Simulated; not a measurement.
# What PBEsol and HSE06 cost for Al48NO71

The system is a supercell of composition Al48NO71 with a charge of +1 per cell. A relaxation of the atoms at the HSE06 level (120 atoms, 1×1×1 shifted k mesh) took 69 s, on one NVIDIA GB200 GPU and 8 threads of an Arm Neoverse V2. Every run below took under five minutes.

Starting cell: 120 atoms, edges of 9.548, 9.548 and 13.014 Å, angles of 90°, 90° and 120°, 8.56 Å³ per atom. Relaxation of the atoms, run with an electronic-structure code. Further output: populations and analysis of states. Settings: plane waves to 420 eV with PAW; a 1×1×1 shifted k mesh; spin-polarised; symmetry off. HSE06 took 69 s on one NVIDIA GB200 GPU and 8 threads of an Arm Neoverse V2. Result: gap 2.64 eV, net moment 2.00 μB.

Starting cell: 120 atoms, edges of 9.548, 9.548 and 13.014 Å, angles of 90°, 90° and 120°, 8.56 Å³ per atom. Its atoms' positions may differ from those above. Relaxation of the atoms, run with an electronic-structure code. Further output: populations. Settings: plane waves to 420 eV with PAW; a 1×1×1 shifted k mesh; spin-polarised; symmetry off. PBEsol took 9.5 s on one NVIDIA GB200 GPU and 8 threads of an Arm Neoverse V2. Result: gap 0.60 eV, net moment 2.00 μB.

The HSE06 run was launched with `dft run in.yaml --threads 8 --pin off --max-ram 118750MiB --runs-dir r --events-out ev --progress --plain --backend cuda --devices 0, --max-vram 170GiB`.

Each time is the wall time of a single run on a host shared with other jobs, which makes it rough. Other jobs may have used the GPU too. The program was a development build of December 2026, and later builds may differ in speed. With spin, its times can include a search for a lower state. Gaps lie between the cell's highest filled and lowest empty level on the k mesh. The 1×1×1 mesh is coarse, and a denser one would cost more. Results belong to these settings; their convergence is not shown here.
